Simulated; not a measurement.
ScTlTe2: results and run times by method

The system is a crystal of composition ScTlTe2. A run at the HSE06 level (4 atoms, 6×6×6 k mesh) took 5.5 min, on 4 threads of an Arm Neoverse V1. Every run below took under ten minutes.

Cell: 4 atoms, space group R-3m, edges of 8.469 Å, angles of 29.2°, 31.88 Å³ per atom. Single points with forces and stress, run with an electronic-structure code. Settings: a 6×6×6 k mesh; no spin polarisation.

Method  Basis        Gap (eV)  Pressure (GPa)  Largest force (eV/Å)  Wall time  Hardware                    Notes
PBE     PAW, 420 eV  0.05      0.3             0.027                 3.5 s      4 threads, Arm Neoverse N1
r²SCAN  PAW, 500 eV  0.30      0.0             0.000                 8.8 s      2 threads, Arm Neoverse V1
HSE06   PAW, 420 eV  0.64      −0.2            0.074                 5.5 min    4 threads, Arm Neoverse V1  also bands on a path

No ratio to PBE is drawn for r²SCAN or HSE06, since the runs differ in hardware and settings. From PBE to HSE06 the gap goes from 0.05 to 0.64 eV.

The starting cell is the same as above. Relaxation of cell and atoms, computed with an electronic-structure code. Settings: plane waves to 420 eV with PAW; a 4×4×4 k mesh; no spin polarisation. HSE06 took 4.2 min on 2 threads of an Arm Neoverse V2. Result: relaxed volume 31.98 Å³/atom, gap 0.65 eV.

Starting cell: 4 atoms, space group R-3m, edges of 8.495 Å, angles of 29.1°, 32.16 Å³ per atom. Relaxations of cell and atoms, run with an electronic-structure code. Settings: a 6×6×6 k mesh; no spin polarisation. Each run used 2 threads of an Arm Neoverse V2.

Method  Basis        Relaxed volume (Å³/atom)  Gap (eV)  Wall time  Notes
PBEsol  PAW, 420 eV  30.07                     none      23 s       also fields on a grid
r²SCAN  PAW, 500 eV  31.88                     0.30      32 s

No cost ratio is given, since the runs differ in settings.

The HSE06 (single point) run was launched with:
    dft run input.yaml --threads 4 --pin off --max-ram 4608MiB --backend cpu --events-out ev --progress --plain --runs-dir out

Times are wall-clock times, each measured once on a shared host, where other jobs can slow it. The times of the program are those of a development build of December 2026. Gaps are read on the k mesh, which can miss the band edges. Results belong to these settings; their convergence is not shown here.
